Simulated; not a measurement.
# The cost of calculations on BGeSi

BGeSi has 3 atoms, and is taken here with a charge of +1 and with spin multiplicity 3, which need not be its ground state. A run at the CCSDT(Q)/cc-pVDZ level (59 basis functions) finished in 87 s, on 1 thread of an Arm Neoverse V1. Every run below took under five minutes.

Neighbour distances: Ge–Si 2.50 Å, B–Ge 1.93 Å, B–Si 1.84 Å. Single points, computed with an electronic-structure code. Each run used 1 thread of an Arm Neoverse V1.

| Method | Basis | Energy (hartree) | Correlation energy (hartree) | Wall time | Notes |
| --- | --- | --- | --- | --- | --- |
| PBE | cc-pVDZ (59 functions) | −2390.37993 | – | 8.0 s | unrestricted |
| B97M-V | cc-pVDZ (59 functions) | −2390.42203 | – | 30 s | unrestricted |
| r²SCAN | cc-pVDZ (59 functions) | −2390.81532 | – | 25 s | unrestricted; also forces |
| HF | cc-pVDZ (59 functions) | −2388.53433 | – | 11 s | unrestricted |
| B3LYP | cc-pVDZ (59 functions) | −2390.93434 | – | 8.5 s | unrestricted |
| BHLYP | cc-pVDZ (59 functions) | −2390.83372 | – | 6.5 s | unrestricted |
| PBE0 | cc-pVDZ (59 functions) | −2390.45271 | – | 5.5 s | unrestricted; also forces |
| B2PLYP | cc-pVDZ (59 functions) | −2390.30494 | – | 10 s | 20 frozen orbitals; unrestricted |
| MP2 | cc-pVDZ (59 functions) | −2388.75255 | −0.22151 | 1.2 s | 15 frozen orbitals; unrestricted; no search from other starts |
| RPA@PBE | cc-pVDZ (59 functions) | −2388.87976 | −0.38091 | 13 s | 20 frozen orbitals; unrestricted |
| MRCISD+Q(10,10) | cc-pVDZ (59 functions) | −2388.78330 | – | 30 s | frozen core; restricted open-shell |
| CCSD(T) | def2-mTZVP (77 functions) | −2388.80964 | −0.25299 | 3.5 s | 20 frozen orbitals; unrestricted; no search from other starts |
| CCSDT(Q) | cc-pVDZ (59 functions) | −2388.78473 | −0.26529 | 87 s | 20 frozen orbitals; restricted open-shell |

No ratio to PBE/cc-pVDZ is drawn for the higher levels, because of different settings or searches for a lower state. ⟨S²⟩ of the unrestricted determinant reaches 2.61, against 2.00 for a pure spin state.

The CCSDT(Q)/cc-pVDZ run was launched with `dft run in.yaml --threads 1 --pin off --events-out ev --progress --plain --max-ram 2393MiB`.

Each time is the wall time of a single run on a shared host, where other jobs can slow it. The program was a development build of December 2026, and later builds may differ in speed. Unless noted, its times include a search for a lower state from other starts. Results belong to these settings; their convergence is not shown here.
